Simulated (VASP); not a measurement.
# Timings for H9O4Br: PBE and r²SCAN

The system is a periodic cell of composition H9O4Br. A run at the r²SCAN level (56 atoms, 3×3×2 k mesh) took 4.9 min in VASP, on one NVIDIA H100 GPU and 4 MPI ranks on an AMD EPYC 7R13 (Zen 3). Every run below took under ten minutes.

Cell: 56 atoms, space group P1, edges of 7.171, 7.536 and 11.566 Å, angles of 91.6°, 93.4° and 110.2°, 10.44 Å³ per atom. Single points with forces, stress and field gradients, run with VASP 6.6.1. Settings: a 3×3×2 k mesh; no spin polarisation.

| Method | Basis | Gap (eV) | Pressure (GPa) | Largest force (eV/Å) | Wall time | Hardware |
| --- | --- | --- | --- | --- | --- | --- |
| PBE | PAW (Br, H, O), 520 eV | 3.57 | 0.1 | 0.195 | 3.3 min | 1 × NVIDIA H100 + 1 MPI rank, AMD EPYC 7R13 (Zen 3) |
| r²SCAN | PAW (Br, H, O), 580 eV | 4.08 | −2.3 | 0.526 | 4.9 min | 1 × NVIDIA H100 + 4 MPI ranks, AMD EPYC 7R13 (Zen 3) |

No cost ratio is given, since the runs differ in hardware and settings. The time of r²SCAN includes a first step with PBE, which took 2.6 min. A busy host probably lengthened the runs of PBE and r²SCAN.

Each step of the r²SCAN run was launched with `mpirun -np 4 vasp_std > vasp.out`.

Times are wall-clock times, each measured once on a shared host, where other jobs can slow it. Other jobs may have used the GPU too. Gaps are read on the k mesh, which can miss the band edges. The results hold for the settings shown, and need not be converged.
